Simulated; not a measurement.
# What r²SCAN and CCSD(T) cost for MoNH2O2Cl

MoNH2O2Cl (SMILES [NH2][Mo](=[O])(=[O])[Cl]) has 7 atoms, and is taken here as neutral and with spin multiplicity 3, which need not be its ground state. A run at the CCSD(T)/def2-SVP level (101 basis functions) needed 76 s, on 2 threads of an Arm Neoverse V1. Every run below took under five minutes.

Neighbour distances: Mo–Cl 2.38 Å, Mo–O 1.69 Å, Mo–N 2.14 Å, N–H 1.02 Å. Single points, run with an electronic-structure code. Settings: unrestricted; core potential. Hardware for each run: 2 threads of an Arm Neoverse V1.

| Method | Basis | Energy (hartree) | Correlation energy (hartree) | Wall time | Notes |
| --- | --- | --- | --- | --- | --- |
| MP2 | def2-TZVPP (219 functions) | −733.93995 | −1.41478 | 35 s | 8 frozen orbitals |
| CCSD(T) | def2-SVP (101 functions) | −733.16300 | −1.08768 | 76 s | 8 frozen orbitals |

No ratio is drawn from the two times, since the runs differ in settings.

Another geometry was used too. Neighbour distances: Mo–Cl 2.28 Å, Mo–O 1.67 Å, Mo–N 1.91 Å, N–H 1.02 Å. Single point, computed with an electronic-structure code. Settings: def2-TZVPD (221 functions); unrestricted; core potential. PBE0 took 59 s on 2 threads of an Arm Neoverse V1. Result: energy −734.55957 hartree.

Another geometry was used too. Neighbour distances: Mo–Cl 2.36 Å, Mo–O 1.64 Å, Mo–N 2.11 Å, N–H 1.02 Å. Single point, run with an electronic-structure code. Settings: def2-SVP (101 functions); unrestricted; no search from other starts; core potential. r²SCAN-D4 took 5.4 s on 2 threads of an Arm Neoverse V1. Result: energy −734.48535 hartree.

The CCSD(T)/def2-SVP run was launched with `dft run input.yaml --threads 2 --pin off --max-ram 5220MiB --events-out events.jsonl --progress --plain --runs-dir runs`.

Times are wall-clock times, each measured once on a host shared with other jobs, which makes it rough. The times of the program are those of a development build of December 2026. Unless noted, its times include a search for a lower state from other starts. The results hold for the settings shown, and need not be converged.
